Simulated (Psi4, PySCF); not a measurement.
# The cost of calculations on BH2SOCl

BH2SOCl (SMILES OB(S)Cl) has 6 atoms, and is taken here as neutral and with spin multiplicity 1. A run at the MP2/def2-SVPD level (113 basis functions) needed 29 s in PySCF, on 1 thread of an Intel Xeon at 2.7 GHz. Every run below took under five minutes.

Neighbour distances include: B–Cl 1.77 Å, B–S 1.80 Å, B–O 1.35 Å, S–H 1.34 Å. Single points with forces, run with PySCF 2.14.0. Each run used 1 thread of an Intel Xeon at 2.7 GHz.

| Method | Basis | Energy (hartree) | Correlation energy (hartree) | HOMO–LUMO gap (eV) | Dipole (D) | Wall time | Notes |
| --- | --- | --- | --- | --- | --- | --- | --- |
| BLYP | pcseg-1 (74 functions) | −959.72002 | – | 5.77 | 1.98 | 35 s |  |
| TPSS | def2-TZVP (148 functions) | −959.92066 | – | 5.90 | 1.66 | 2.0 min |  |
| HF | def2-SVP (74 functions) | −957.52979 | – | 14.83 | 1.94 | 4.5 s |  |
| B3LYP | 6-31G* (72 functions) | −959.78456 | – | 7.58 | 2.06 | 25 s | Cartesian functions |
| CAM-B3LYP | def2-SVP (74 functions) | −959.43315 | – | 10.58 | 1.86 | 29 s |  |
| PBE0 | def2-SVP (74 functions) | −959.05174 | – | 8.09 | 1.92 | 23 s |  |
| MP2 | def2-SVPD (113 functions) | −958.11377 | −0.56620 | – | – | 29 s | 12 frozen orbitals |

With matching settings and hardware, PBE0/def2-SVP took about 5.1 times as long as HF/def2-SVP. No ratio to HF/def2-SVP is drawn for B3LYP/6-31G* or MP2/def2-SVPD, since the runs differ in settings.

The geometry is the same as above. Single points, computed with Psi4 1.11. Settings: def2-SVPD (113 functions).

| Method | Energy (hartree) | HOMO–LUMO gap (eV) | Dipole (D) | Hardware | Notes |
| --- | --- | --- | --- | --- | --- |
| PBE | −958.99600 | 5.59 | 1.61 | 1 thread, Intel Xeon Platinum 8259CL (Cascade Lake) |  |
| r²SCAN | −959.36657 | 6.26 | 1.68 | 1 thread, AMD EPYC 7R43 (Zen 3) |  |
| PBE0 | −959.07190 | 7.78 | 1.65 | 1 thread, AMD EPYC 7R43 (Zen 3) | also forces |

No ratio to PBE is drawn for r²SCAN or PBE0, since the runs differ in hardware and settings.

The MP2/def2-SVPD run was launched with `OMP_NUM_THREADS=1 python job.py`.

Each time is the wall time of a single run on a host shared with other jobs, which makes it rough. The results hold for the settings shown, and need not be converged.
